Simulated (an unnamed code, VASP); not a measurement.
# The cost of calculations on AuCu19

The system is a slab of composition AuCu19. A relaxation of the atoms at the r²SCAN+rVV10 level (20 atoms, 6×6×1 k mesh) needed 8.4 min in the unnamed code, on 4 threads of an AMD EPYC (Zen 3).

Starting cell: 20 atoms, edges of 5.040, 5.040 and 20.230 Å, angles of 90°, 90° and 120°. Relaxation of the atoms, computed with the unnamed code. Settings: plane waves to 500 eV with PAW (an earlier set); a 6×6×1 k mesh; no spin polarisation. r²SCAN+rVV10 took 8.4 min on 4 threads of an AMD EPYC (Zen 3). Result: no gap.

Another structure of this composition, at the start: 20 atoms, edges of 4.975, 4.975 and 20.124 Å, angles of 90°, 90° and 120°. Relaxation of the atoms, computed with VASP 6.6.1. Settings: plane waves to 520 eV with PAW (Au, Cu); a 6×6×1 k mesh; no spin polarisation; LDA. Result: no gap.

The r²SCAN+rVV10 run was launched with `dft run input.yaml --threads 4 --pin off --max-ram 12288MiB --backend cpu --events-out ev --progress --plain --runs-dir out`.

Times are wall-clock times, each measured once on a shared host, where other jobs can slow it. The times of the unnamed code are those of a development build of December 2026. The results hold for the settings shown, and need not be converged.
